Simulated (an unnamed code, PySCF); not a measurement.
How long does RPA@PBE take for C4H12BN?

C4H12BN (SMILES CCB(N)CC) has 18 atoms, and is taken here as neutral and with spin multiplicity 1. A run at the RPA@PBE/def2-TZVPP level (354 basis functions) took 18 s in the unnamed code, on 4 threads of an Arm Neoverse V1.

Neighbour distances include: C–C 1.53 Å, B–N 1.40 Å, B–C 1.58 Å, N–H 1.01 Å. Single points, computed with the unnamed code. Each one ran with 4 threads of an Arm Neoverse V1.

Method     Basis                       Energy (hartree)  Correlation energy (hartree)  HOMO–LUMO gap (eV)  Dipole (D)  Wall time  Notes
LDA        def2-TZVPP (354 functions)  −237.14251        –                             6.28                –           3.8 s
BLYP-D4    def2-TZVPP (354 functions)  −239.29567        –                             6.50                –           4.8 s
B97M-V     def2-TZVPP (354 functions)  −239.41521        –                             7.12                –           18 s
r²SCAN-D4  def2-TZVPP (354 functions)  −239.25752        –                             7.12                1.38        10 s       also forces
HSE06-D4   def2-TZVPP (354 functions)  −239.10111        –                             7.95                –           8.5 s
PBE0-D4    def2-TZVPP (354 functions)  −239.11723        –                             8.72                –           8.0 s
ωB97X-V    def2-TZVPP (354 functions)  −239.34029        –                             12.89               –           17 s
B2PLYP     def2-TZVPP (354 functions)  −239.17816        –                             –                   –           17 s       6 frozen orbitals
MP2        def2-TZVPP (354 functions)  −238.77124        −1.02546                      –                   –           14 s       6 frozen orbitals
RPA@PBE    def2-TZVPP (354 functions)  −239.41888        −1.72757                      –                   –           18 s       6 frozen orbitals
CCSD(T)    def2-SVP (144 functions)    −238.42576        −0.94093                      –                   –           29 s       6 frozen orbitals

On like hardware and at like settings, B2PLYP/def2-TZVPP took about 4.5 times as long as LDA/def2-TZVPP, MP2/def2-TZVPP about 3.6 times and RPA@PBE/def2-TZVPP about 4.7 times. No ratio to LDA/def2-TZVPP is drawn for r²SCAN-D4/def2-TZVPP or CCSD(T)/def2-SVP, since the runs differ in settings.

Neighbour distances include: C–C 1.53 Å, B–N 1.40 Å, B–C 1.58 Å, N–H 1.01 Å. NMR calculations, computed with PySCF 2.14.0 (with in-house routines). Settings: pcSseg-2 (384 functions); density fitting. Each run used 2 threads of an Intel Xeon Platinum 8375C (Ice Lake).

Method   Mean C shielding (ppm)  Mean H shielding (ppm)  HOMO–LUMO gap (eV)
KT3      167.2                   30.23                   6.09
ωB97X-D  172.0                   30.31                   11.77

The RPA@PBE/def2-TZVPP run was launched with:
    dft run in.yaml --threads 4 --pin off --events-out ev --progress --plain --max-ram 11315MiB

Times are wall-clock times, each measured once on a shared host, where other jobs can slow it. The times of the unnamed code are those of a development build of December 2026. Unless noted, its times include a search for a lower state from other starts. Results belong to these settings; their convergence is not shown here.
